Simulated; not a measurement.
# What BLYP and B3LYP cost for AlH2ClF2

AlH2ClF2 has 6 atoms, and is taken here as neutral and with spin multiplicity 1. A geometry optimisation at the B3LYP-D4/def2-SVP level (74 basis functions) needed 31 s, on 1 thread of an Arm Neoverse V1.

Neighbour distances at the start: Al–Cl 2.08 Å, Al–F 1.66 Å, Al–H 1.56 Å, F–H 0.93 Å. No bond of normal length joins AlHClF and HF, which come within 1.86 Å. Geometry optimisation, run with an electronic-structure code. Settings: def2-SVP (74 functions). B3LYP-D4 took 31 s on 1 thread of an Arm Neoverse V1. Result: energy −903.32931 hartree, dipole 4.34 D.

Neighbour distances at the start: Al–Cl 2.10 Å, Al–F 1.67 Å, Al–H 1.57 Å, F–H 0.94 Å. No bond of normal length joins AlHClF and HF, which come within 1.86 Å. Geometry optimisation, run with an electronic-structure code. Settings: def2-SVP (74 functions). BLYP took 52 s on 1 thread of an Arm Neoverse N1. Result: energy −903.25888 hartree, dipole 4.00 D.

The B3LYP-D4 run was launched with `dft run input.yaml --threads 1 --pin off --max-ram 2048MiB --backend cpu --events-out ev --progress --plain --runs-dir out`.

Times are wall-clock times, each measured once on a shared host, where other jobs can slow it. The program was a development build of December 2026, and later builds may differ in speed. Unless noted, its times include a search for a lower state from other starts. Results belong to these settings; their convergence is not shown here.
